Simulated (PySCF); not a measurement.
# C5H7NO: results and run times by method

C5H7NO (SMILES C=CC(=C)NC=O) has 14 atoms, and is taken here as neutral and with spin multiplicity 1. An NMR calculation at the PBE0/pcSseg-1 level (154 basis functions) needed 21 s in PySCF, on 1 thread of an Arm Neoverse V1.

Neighbour distances include: C–O 1.20 Å, C–N 1.35 to 1.40 Å, C–C 1.33 to 1.46 Å, N–H 1.01 Å. NMR calculations, computed with PySCF 2.14.0 (with in-house routines). Settings: density fitting.
- BHandHLYP (3-21G, 77 functions): 6.0 s on 1 thread of an Intel Xeon Platinum 8375C (Ice Lake); mean C shielding 90.4 ppm, mean H shielding 27.18 ppm, HOMO–LUMO gap 7.69 eV
- PBE0 (pcSseg-1, 154 functions; also field gradients and fields on a grid): 21 s on 1 thread of an Arm Neoverse V1; mean C shielding 52.5 ppm, mean H shielding 25.44 ppm, HOMO–LUMO gap 5.62 eV
- mPW1PW91 (cc-pVDZ, 133 functions; also field gradients): 14 s on 1 thread of an Intel Xeon Platinum 8375C (Ice Lake); mean C shielding 70.9 ppm, mean H shielding 25.70 ppm, HOMO–LUMO gap 5.63 eV

No ratio to BHandHLYP/3-21G is drawn for PBE0/pcSseg-1 or mPW1PW91/cc-pVDZ, since the runs differ in hardware or settings.

Each time is the wall time of a single run on a shared host, where other jobs can slow it. The results hold for the settings shown, and need not be converged.
